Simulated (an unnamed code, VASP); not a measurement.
# How long does r²SCAN take for BeGe2O3?

The system is a crystal of composition BeGe2O3. A relaxation of cell and atoms at the r²SCAN+rVV10 level (6 atoms, 6×6×6 k mesh) finished in 81 min in VASP, with 1 MPI rank on an Intel Xeon.

Starting cell: 6 atoms, space group Cmmm, edges of 4.581, 4.581 and 3.795 Å, angles of 90°, 90° and 107.9°, 12.64 Å³ per atom. Relaxation of cell and atoms, run with VASP 6.6.1. Settings: plane waves to 660 eV with PAW (Be, Ge_d, O); a 6×6×6 k mesh; no spin polarisation. r²SCAN+rVV10 took 81 min with 1 MPI rank on an Intel Xeon. Result: relaxed volume 12.63 Å³/atom, no gap.

The time of r²SCAN+rVV10 includes a first relaxation with PBE, which took 19 min.

Starting cell: 6 atoms, space group P1, edges of 4.573, 4.564 and 3.808 Å, angles of 90.6°, 90.8° and 108.1°, 12.59 Å³ per atom. Relaxation of cell and atoms, run with the unnamed code. Further output: fields on a grid. Settings: plane waves to 420 eV with PAW; a 4×4×4 k mesh; no spin polarisation; PBEsol. Result: relaxed volume 13.77 Å³/atom, gap 2.55 eV.

Each step of the r²SCAN+rVV10 run was launched with `mpirun -np 1 vasp_std > vasp.out`.

Each time is the wall time of a single run on a host shared with other jobs, which makes it rough. The unnamed code was a development build of December 2026. Gaps are read on the k mesh, which can miss the band edges. The results hold for the settings shown, and need not be converged.
